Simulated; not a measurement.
# CH4InSi at 3 levels of theory: results, times and hardware

CH4InSi has 7 atoms, and is taken here with a charge of +1 and with spin multiplicity 1. A run at the CCSD(T)/def2-TZVP level (142 basis functions) took 69 s, on 1 thread of an AMD EPYC (Zen 3). Every run below took under five minutes.

Neighbour distances: In–C 2.71 Å, Si–C 1.74 Å, Si–H 1.48 Å, C–H 1.10 Å. Single points, computed with an electronic-structure code. Settings: core potential. Each run used 1 thread of an AMD EPYC (Zen 3).

| Method | Basis | Energy (hartree) | Correlation energy (hartree) | HOMO–LUMO gap (eV) | Wall time | Notes |
| --- | --- | --- | --- | --- | --- | --- |
| PBE0 | def2-TZVPD (172 functions) | −519.72956 | – | 4.67 | 18 s | also forces |
| CCSD(T) | def2-TZVP (142 functions) | −518.70674 | −0.57630 | – | 69 s | 10 frozen orbitals |

No cost ratio is given, since the runs differ in settings.

Another geometry was used too. Neighbour distances: In–C 2.60 Å, Si–C 1.80 Å, Si–H 1.46 Å, C–H 1.09 Å. Single point, computed with an electronic-structure code. Settings: def2-SVP (78 functions); no search from other starts; core potential. r²SCAN-D4 took 5.1 s on 1 thread of an AMD EPYC (Zen 3). Result: energy −519.76367 hartree, HOMO–LUMO gap 3.21 eV.

The CCSD(T)/def2-TZVP run was launched with `dft run input.yaml --threads 1 --pin off --max-ram 2610MiB --events-out events.jsonl --progress --plain --runs-dir runs`.

Times are wall-clock times, each measured once on a host shared with other jobs, which makes it rough. The times of the program are those of a development build of December 2026. Unless noted, its times include a search for a lower state from other starts. Results belong to these settings; their convergence is not shown here.
